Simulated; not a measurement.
# How long does HSE06 take for UBN?

The system is a crystal of composition UBN. A run at the HSE06 level (6 atoms, 6×6×6 k mesh) needed 95 s, on 8 threads of an Arm Neoverse V2, building on an earlier run. Every run below took under five minutes.

Cell: 6 atoms, space group Cmcm, edges of 6.181, 6.181 and 3.287 Å, angles of 90°, 90° and 145.8°, 11.75 Å³ per atom. Single points with forces, stress, populations and fields on a grid, computed with an electronic-structure code. Settings: plane waves to 420 eV with PAW; a 6×6×6 k mesh; spin-polarised. Hardware for each run: 8 threads of an Arm Neoverse V2.
- PBE: 8.0 s; no gap, pressure −3.1 GPa, largest force 0.428 eV/Å, net moment 2.41 μB
- HSE06 (started from an earlier run; also DOS): 95 s; no gap, pressure 2.7 GPa, largest force 0.329 eV/Å, net moment 3.84 μB

No cost ratio is given, since the runs differ in settings.

The HSE06 run was launched with `dft run input.yaml --threads 8 --pin off --max-ram 12288MiB --backend cpu --events-out ev --progress --plain --runs-dir out`.

Each time is the wall time of a single run on a shared host, where other jobs can slow it. The program was a development build of December 2026, and later builds may differ in speed. With spin, its times can include a search for a lower state. Some runs may not have reached the lowest state. Results belong to these settings; their convergence is not shown here.
